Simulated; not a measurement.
# C4H4BrClSi: results and run times by method

C4H4BrClSi (SMILES Cl[Si]1(Br)C=CC=C1) has 11 atoms, and is taken here as neutral and with spin multiplicity 1. A run at the CCSD(T)/def2-SVP level (144 basis functions) finished in 2.0 min, on 2 threads of an Intel Xeon at 2.5 GHz (Skylake/Cascade Lake).

Neighbour distances include: Si–Br 2.24 Å, Si–Cl 2.08 Å, Si–C 1.87 Å, C–C 1.36 to 1.49 Å. Single points, computed with an electronic-structure code. Hardware for each run: 2 threads of an Intel Xeon at 2.5 GHz (Skylake/Cascade Lake).

| Method | Basis | Energy (hartree) | Correlation energy (hartree) | Wall time | Notes |
| --- | --- | --- | --- | --- | --- |
| MP2 | def2-TZVPP (312 functions) | −3476.00461 | −1.19928 | 66 s | 23 frozen orbitals |
| CCSD(T) | def2-SVP (144 functions) | −3475.10729 | −1.05042 | 2.0 min | 23 frozen orbitals |

No ratio is drawn from the two times, since the runs differ in settings.

Another geometry was used too. Neighbour distances include: Si–Br 2.23 Å, Si–Cl 2.02 Å, Si–C 1.88 Å, C–C 1.34 to 1.46 Å. Single point, computed with an electronic-structure code. Settings: def2-SVP (144 functions); no search from other starts. r²SCAN-D4 took 9.6 s on 2 threads of an Intel Xeon at 2.5 GHz (Skylake/Cascade Lake). Result: energy −3477.93632 hartree, HOMO–LUMO gap 3.30 eV.

The CCSD(T)/def2-SVP run was launched with `dft run input.yaml --threads 2 --pin off --max-ram 5220MiB --events-out events.jsonl --progress --plain --runs-dir runs`.

Times are wall-clock times, each measured once on a shared host, where other jobs can slow it. The program was a development build of December 2026, and later builds may differ in speed. Unless noted, its times include a search for a lower state from other starts. Results belong to these settings; their convergence is not shown here.
